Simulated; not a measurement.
# The cost of calculations on CH5BSi2

CH5BSi2 (SMILES B=[SiH]C=[SiH2]) has 9 atoms, and is taken here as neutral and with spin multiplicity 1. A geometry optimisation at the PBE0/STO-3G level (33 basis functions) needed 6.1 s, on 1 thread of an AMD EPYC 9R45 (Zen 5). Every run below took under a minute.

Neighbour distances at the start include: Si–C 1.76 to 1.86 Å, B–Si 1.82 Å, Si–H 1.46 to 1.48 Å, C–H 1.09 Å. Geometry optimisations, run with an electronic-structure code. Settings: STO-3G (33 functions).

| Method | Energy (hartree) | Dipole (D) | Wall time | Hardware |
| --- | --- | --- | --- | --- |
| PBE-D4 | −636.83062 | 0.94 | 13 s | 1 thread, Arm Neoverse V1 |
| PBE0 | −636.91637 | 1.16 | 6.1 s | 1 thread, AMD EPYC 9R45 (Zen 5) |

No cost ratio is given, since the runs differ in hardware and settings.

The PBE0 run was launched with `dft run input.yaml --threads 1 --pin off --max-ram 2048MiB --backend cpu --events-out ev --progress --plain --runs-dir out`.

Times are wall-clock times, each measured once on a shared host, where other jobs can slow it. The program was a development build of December 2026, and later builds may differ in speed. Unless noted, its times include a search for a lower state from other starts. The results hold for the settings shown, and need not be converged.
